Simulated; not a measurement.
# C4H4OS: results and run times by method

C4H4OS (SMILES CC#COC=S) has 10 atoms, and is taken here as neutral and with spin multiplicity 1. A run at the CCSD(T)/def2-TZVPP level (253 basis functions) needed 2.7 min, on 4 threads of an Arm Neoverse V1. Every run below took under five minutes.

Neighbour distances: C–S 1.60 Å, C–O 1.31 to 1.36 Å, C–C 1.20 to 1.45 Å, C–H 1.09 Å. Single points, computed with an electronic-structure code. Hardware for each run: 4 threads of an Arm Neoverse V1.

| Method | Basis | Energy (hartree) | Correlation energy (hartree) | HOMO–LUMO gap (eV) | Dipole (D) | Wall time | Notes |
| --- | --- | --- | --- | --- | --- | --- | --- |
| PBE-D4 | def2-TZVPP (253 functions) | −627.80243 | – | 2.88 | 3.24 | 2.5 s | also forces |
| r²SCAN-D4 | def2-TZVPP (253 functions) | −628.08355 | – | 3.23 | 3.34 | 4.2 s | also forces |
| B3LYP-D4 | def2-TZVPP (253 functions) | −628.27394 | – | 4.56 | 3.19 | 4.2 s | also forces |
| PBE0-D4 | def2-TZVPP (253 functions) | −627.83633 | – | 5.02 | – | 2.7 s |  |
| ωB97X-V | def2-TZVPP (253 functions) | −628.10131 | – | 9.62 | – | 7.0 s |  |
| B2PLYP | def2-TZVPP (253 functions) | −627.93006 | – | – | – | 6.0 s | 10 frozen orbitals |
| MP2 | def2-QZVPP (475 functions) | −627.30371 | −1.09909 | – | – | 24 s | 10 frozen orbitals |
| CCSD(T) | def2-TZVPP (253 functions) | −627.29332 | −1.10971 | – | – | 2.7 min | 10 frozen orbitals |

With matching settings and hardware, r²SCAN-D4/def2-TZVPP took about 1.7 times as long as PBE-D4/def2-TZVPP, and B3LYP-D4/def2-TZVPP about 1.7 times. No ratio to PBE-D4/def2-TZVPP is drawn for the other higher levels, since the runs differ in settings.

The CCSD(T)/def2-TZVPP run was launched with `dft run in.yaml --threads 4 --pin off --events-out ev --progress --plain --max-ram 10444MiB`.

Times are wall-clock times, each measured once on a host shared with other jobs, which makes it rough. The program was a development build of December 2026, and later builds may differ in speed. Unless noted, its times include a search for a lower state from other starts. The results hold for the settings shown, and need not be converged.
